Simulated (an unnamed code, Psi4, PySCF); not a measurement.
# Timings for ZrClF3: PBE, CCSD(T) and more

ZrClF3 (SMILES [F][Zr]([F])([F])[Cl]) has 5 atoms, and is taken here as neutral and with spin multiplicity 1. A run at the CCSD(T)/def2-TZVPP level (191 basis functions) took 73 s in the unnamed code, on 4 threads of an Arm Neoverse V2.

Neighbour distances: Zr–Cl 2.34 Å, Zr–F 1.89 Å. Single points, computed with the unnamed code. Settings: core potential. Hardware for each run: 4 threads of an Arm Neoverse V2.

| Method | Basis | Energy (hartree) | Correlation energy (hartree) | HOMO–LUMO gap (eV) | Dipole (D) | Wall time | Notes |
| --- | --- | --- | --- | --- | --- | --- | --- |
| BLYP-D4 | def2-TZVPP (191 functions) | −807.25333 | – | 5.91 | – | 1.2 s |  |
| revPBE-D4 | def2-TZVPP (191 functions) | −807.14647 | – | 5.99 | – | 1.2 s |  |
| B97M-V | def2-TZVPP (191 functions) | −807.06990 | – | 6.64 | – | 4.6 s |  |
| r²SCAN-D4 | def2-TZVPP (191 functions) | −807.16410 | – | 6.52 | 0.20 | 3.1 s | also forces |
| CAM-B3LYP-D4 | def2-TZVPP (191 functions) | −807.20140 | – | 10.81 | – | 1.8 s |  |
| HSE06-D4 | def2-TZVPP (191 functions) | −806.81565 | – | 7.49 | – | 1.8 s |  |
| PBE0-D4 | def2-TZVPP (191 functions) | −806.83644 | – | 8.28 | – | 1.6 s |  |
| PBE-QIDH | def2-TZVPP (191 functions) | −806.65759 | – | – | – | 2.9 s | 8 frozen orbitals |
| MP2 | def2-QZVPP (322 functions) | −806.30669 | −1.42746 | – | – | 5.5 s | 8 frozen orbitals |
| RPA@PBE | def2-TZVPP (191 functions) | −806.67854 | −1.92229 | – | – | 3.2 s | 8 frozen orbitals |
| CCSD(T) | def2-TZVPP (191 functions) | −806.18325 | −1.33563 | – | – | 73 s | 8 frozen orbitals |

At the same numerical settings on the same kind of machine, PBE-QIDH/def2-TZVPP took about 2.4 times as long as BLYP-D4/def2-TZVPP, RPA@PBE/def2-TZVPP about 2.7 times and CCSD(T)/def2-TZVPP about 61 times. No ratio to BLYP-D4/def2-TZVPP is drawn for r²SCAN-D4/def2-TZVPP or MP2/def2-QZVPP, since the runs differ in settings.

Neighbour distances: Zr–Cl 2.34 Å, Zr–F 1.89 Å. Single points, computed with PySCF 2.14.0. Settings: density fitting; core potential. Hardware for each run: 1 thread of an Intel Xeon at 2.6 GHz (Ice Lake).

| Method | Basis | Energy (hartree) | Correlation energy (hartree) | HOMO–LUMO gap (eV) | Dipole (D) | Notes |
| --- | --- | --- | --- | --- | --- | --- |
| PBE-D4 | def2-TZVPP (191 functions) | −806.83782 | – | 5.96 | 0.17 |  |
| r²SCAN-D4 | def2-TZVPP (191 functions) | −807.16427 | – | 6.52 | 0.19 |  |
| PBE0-D4 | def2-TZVPP (191 functions) | −806.83654 | – | 8.28 | 0.11 |  |
| PBE-QIDH | def2-TZVPP (191 functions) | −806.65759 | – | – | – | 8 frozen orbitals |
| MP2 | def2-TZVPP (191 functions) | −806.13065 | −1.28305 | – | – | 8 frozen orbitals |
| CCSD(T) | def2-SVP (91 functions) | −805.26273 | −0.96686 | – | – | 8 frozen orbitals |

Neighbour distances at the start: Zr–Cl 2.52 Å, Zr–F 1.98 Å. Geometry optimisations, run with the unnamed code. Settings: def2-SVP (91 functions); core potential.

| Method | Energy (hartree) | Dipole (D) | Wall time | Hardware |
| --- | --- | --- | --- | --- |
| r²SCAN | −806.61982 | 0.25 | 20 s | 2 threads, Arm Neoverse V1 |
| B3LYP-D4 | −806.77820 | 0.12 | 23 s | 1 thread, Arm Neoverse V1 |

No ratio is drawn from the two times, since the runs differ in hardware.

Neighbour distances: Zr–Cl 2.34 Å, Zr–F 1.89 Å. Single points, run with Psi4 1.11. Settings: density fitting; core potential. Each one ran with 2 threads of an AMD EPYC 9R45 (Zen 5).

| Method | Basis | Energy (hartree) | Correlation energy (hartree) | HOMO–LUMO gap (eV) | Dipole (D) | Notes |
| --- | --- | --- | --- | --- | --- | --- |
| PBE-D4 | def2-TZVPP (191 functions) | −806.83783 | – | 5.96 | 0.17 |  |
| r²SCAN-D4 | def2-TZVPP (191 functions) | −807.16417 | – | 6.51 | 0.20 |  |
| ωB97M-V | def2-TZVPP (191 functions) | −807.11029 | – | 12.58 | 0.19 |  |
| MP2 | def2-QZVPP (322 functions) | −806.30633 | −1.42713 | – | – | 8 frozen orbitals; density fitting for correlation |
| CCSD(T) | def2-TZVPP (191 functions) | −806.18419 | −1.33659 | – | – | 8 frozen orbitals; density fitting for correlation |

No ratio to PBE-D4/def2-TZVPP is drawn for the higher levels, since the runs differ in settings.

The CCSD(T)/def2-TZVPP (unnamed code) run was launched with `dft run in.yaml --threads 4 --pin off --events-out ev --progress --plain --max-ram 10444MiB`.

Times are wall-clock times, each measured once on a shared host, where other jobs can slow it. The times of the unnamed code are those of a development build of December 2026. Unless noted, its times include a search for a lower state from other starts. Results belong to these settings; their convergence is not shown here.
